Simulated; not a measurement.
# The cost of calculations on SiHCl2

SiHCl2 has 4 atoms, and is taken here as neutral and with spin multiplicity 2. A run at the CCSD(T)/def2-TZVPP level (140 basis functions) needed 61 s, on 2 threads of an Arm Neoverse V2. Every run below took under five minutes.

Neighbour distances: Si–Cl 2.07 Å, Si–H 1.52 Å. No bond of normal length joins Cl and SiHCl, which come within 2.70 Å. Single points, run with an electronic-structure code. Settings: def2-TZVPP (140 functions); unrestricted. Hardware for each run: 2 threads of an Arm Neoverse V2.

| Method | Energy (hartree) | Correlation energy (hartree) | Wall time | Notes |
| --- | --- | --- | --- | --- |
| PBE-D4 | −1209.94563 | – | 5.5 s |  |
| r²SCAN-D4 | −1210.37226 | – | 19 s |  |
| B3LYP-D4 | −1210.52336 | – | 6.0 s |  |
| PBE0-D4 | −1210.03703 | – | 7.0 s |  |
| ωB97M-V | −1210.39383 | – | 31 s |  |
| CCSD(T) | −1209.03188 | −0.53408 | 61 s | 15 frozen orbitals |

No ratio to PBE-D4 is drawn for the higher levels, because of different settings or searches for a lower state. ⟨S²⟩ of the unrestricted determinant reaches 1.04, against 0.75 for a pure spin state. The T1 diagnostic reaches 0.054, so coupled cluster is less dependable here than usual.

The CCSD(T) run was launched with `dft run in.yaml --threads 2 --pin off --events-out ev --progress --plain --max-ram 4352MiB`.

Times are wall-clock times, each measured once on a host shared with other jobs, which makes it rough. The program was a development build of December 2026, and later builds may differ in speed. Unless noted, its times include a search for a lower state from other starts. The results hold for the settings shown, and need not be converged.
